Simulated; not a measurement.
Timings for B7Ge: PBE, CCSD(T) and more

B7Ge has 8 atoms, and is taken here as neutral and with spin multiplicity 2. A run at the CCSD(T)/def2-SVP level (130 basis functions) finished in 56 s, on 4 threads of an Arm Neoverse V2, building on an earlier run. Every run below took under a minute.

Neighbour distances: B–Ge 2.37 to 2.45 Å, B–B 1.55 to 1.59 Å. Single points, computed with an electronic-structure code. Settings: unrestricted; no search from other starts; started from an earlier run. Hardware for each run: 4 threads of an Arm Neoverse V2.

Method     Basis                      Energy (hartree)  Correlation energy (hartree)  Dipole (D)  Wall time  Notes
PBE-D4     def2-TZVP (265 functions)  −2250.18086       –                             1.02        7.0 s      also forces
r²SCAN-D4  def2-TZVP (265 functions)  −2250.63027       –                             –           15 s
B3LYP-D4   def2-TZVP (265 functions)  −2250.81196       –                             –           12 s
BHLYP-D4   def2-TZVP (265 functions)  −2250.62178       –                             –           13 s
PBE0-D4    def2-TZVP (265 functions)  −2250.24680       –                             –           14 s
CCSD(T)    def2-SVP (130 functions)   −2248.26952       −0.83363                      –           56 s       16 frozen orbitals

No ratio to PBE-D4/def2-TZVP is drawn for the higher levels, since the runs differ in settings. ⟨S²⟩ of the unrestricted determinant reaches 1.26, against 0.75 for a pure spin state.

The CCSD(T)/def2-SVP run was launched with:
    dft run in.yaml --threads 4 --pin off --events-out ev --progress --plain --max-ram 4787MiB

Each time is the wall time of a single run on a shared host, where other jobs can slow it. The program was a development build of December 2026, and later builds may differ in speed. The results hold for the settings shown, and need not be converged.
